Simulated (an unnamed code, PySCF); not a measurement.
# How long does CCSD(T) take for C3H3FSZn?

C3H3FSZn (SMILES F[CH2][Zn][C]#CS) has 9 atoms, and is taken here as neutral and with spin multiplicity 1. A run at the CCSD(T)/def2-TZVPP level (272 basis functions) finished in 4.2 min in the unnamed code, on 4 threads of an AMD EPYC 7B13 (Zen 3).

Neighbour distances include: Zn–C 1.87 to 1.96 Å, C–S 1.68 Å, C–F 1.40 Å, C–C 1.22 Å. Single points, run with the unnamed code. Hardware for each run: 4 threads of an AMD EPYC 7B13 (Zen 3).

| Method | Basis | Energy (hartree) | Correlation energy (hartree) | HOMO–LUMO gap (eV) | Dipole (D) | Wall time | Notes |
| --- | --- | --- | --- | --- | --- | --- | --- |
| LDA | def2-TZVPP (272 functions) | −2387.60796 | – | 3.62 | – | 1.6 s |  |
| revPBE-D4 | def2-TZVPP (272 functions) | −2393.34046 | – | 3.69 | – | 2.2 s |  |
| B97M-V | def2-TZVPP (272 functions) | −2393.08186 | – | 4.01 | – | 8.5 s |  |
| r²SCAN-D4 | def2-TZVPP (272 functions) | −2393.42343 | – | 4.09 | 0.92 | 4.6 s | also forces |
| CAM-B3LYP-D4 | def2-TZVPP (272 functions) | −2393.61444 | – | 7.68 | – | 4.6 s |  |
| HSE06-D4 | def2-TZVPP (272 functions) | −2392.93254 | – | 4.80 | – | 4.2 s |  |
| PBE0-D4 | def2-TZVPP (272 functions) | −2392.95220 | – | 5.56 | – | 4.2 s |  |
| PBE-QIDH | def2-TZVPP (272 functions) | −2392.58062 | – | – | – | 7.0 s | 18 frozen orbitals |
| MP2 | def2-QZVPP (488 functions) | −2391.70120 | −1.50359 | – | – | 21 s | 18 frozen orbitals |
| RPA@PBE | def2-TZVPP (272 functions) | −2392.08546 | −2.04393 | – | – | 5.5 s | 18 frozen orbitals |
| CCSD(T) | def2-TZVPP (272 functions) | −2391.57163 | −1.43505 | – | – | 4.2 min | 18 frozen orbitals |

On like hardware and at like settings, PBE-QIDH/def2-TZVPP took about 4.4 times as long as LDA/def2-TZVPP, RPA@PBE/def2-TZVPP about 3.4 times and CCSD(T)/def2-TZVPP about 160 times. No ratio to LDA/def2-TZVPP is drawn for r²SCAN-D4/def2-TZVPP or MP2/def2-QZVPP, since the runs differ in settings.

Another geometry was used too. Neighbour distances include: Zn–C 1.94 to 2.01 Å, C–S 1.70 Å, C–F 1.41 Å, C–C 1.21 Å. Single points, run with PySCF 2.14.0. Each run used 1 thread of an Intel Xeon at 2.5 GHz (Skylake/Cascade Lake).

| Method | Basis | Energy (hartree) | Correlation energy (hartree) | HOMO–LUMO gap (eV) | Dipole (D) | Notes |
| --- | --- | --- | --- | --- | --- | --- |
| PBE | 6-31G (82 functions) | −2392.33264 | – | 3.68 | 1.53 | also forces |
| B3LYP | 6-31G (82 functions) | −2393.08477 | – | 5.00 | 1.79 | also forces |
| CCSD(T) | def2-SVP (120 functions) | −2390.60034 | −1.11447 | – | – | 14 frozen orbitals |

On like hardware and at like settings, B3LYP/6-31G took about as long as PBE/6-31G. No ratio to PBE/6-31G is drawn for CCSD(T)/def2-SVP, since the runs differ in settings.

The CCSD(T)/def2-TZVPP run was launched with `dft run in.yaml --threads 4 --pin off --events-out ev --progress --plain --max-ram 10444MiB`.

Each time is the wall time of a single run on a host shared with other jobs, which makes it rough. The times of the unnamed code are those of a development build of December 2026. Unless noted, its times include a search for a lower state from other starts. Results belong to these settings; their convergence is not shown here.
